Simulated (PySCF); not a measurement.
# How long does PBE0 take for C5H6AlF3O2?

C5H6AlF3O2 (SMILES FC(F)(F)CC1=C[O][AlH2-][O+]=C1) has 17 atoms, and is taken here as neutral and with spin multiplicity 1. An NMR calculation at the PBE0/pcSseg-1 level (224 basis functions) finished in 36 s in PySCF, on 1 thread of an Arm Neoverse V2.

Neighbour distances include: Al–O 1.87 Å, C–F 1.33 to 1.34 Å, C–O 1.26 Å, C–C 1.40 to 1.51 Å. NMR calculations, computed with PySCF 2.14.0 (with in-house routines). Settings: density fitting. Each run used 1 thread of an Arm Neoverse V2.
- KT2 (pcSseg-2, 487 functions): 2.7 min; mean C shielding 54.0 ppm, mean H shielding 26.03 ppm, HOMO–LUMO gap 2.82 eV
- PBE0 (pcSseg-1, 224 functions; continuum solvent, dichloromethane): 36 s; mean C shielding 51.5 ppm, mean H shielding 26.14 ppm, HOMO–LUMO gap 5.09 eV

No ratio is drawn from the two times, since the runs differ in settings.

Each time is the wall time of a single run on a shared host, where other jobs can slow it. The results hold for the settings shown, and need not be converged.
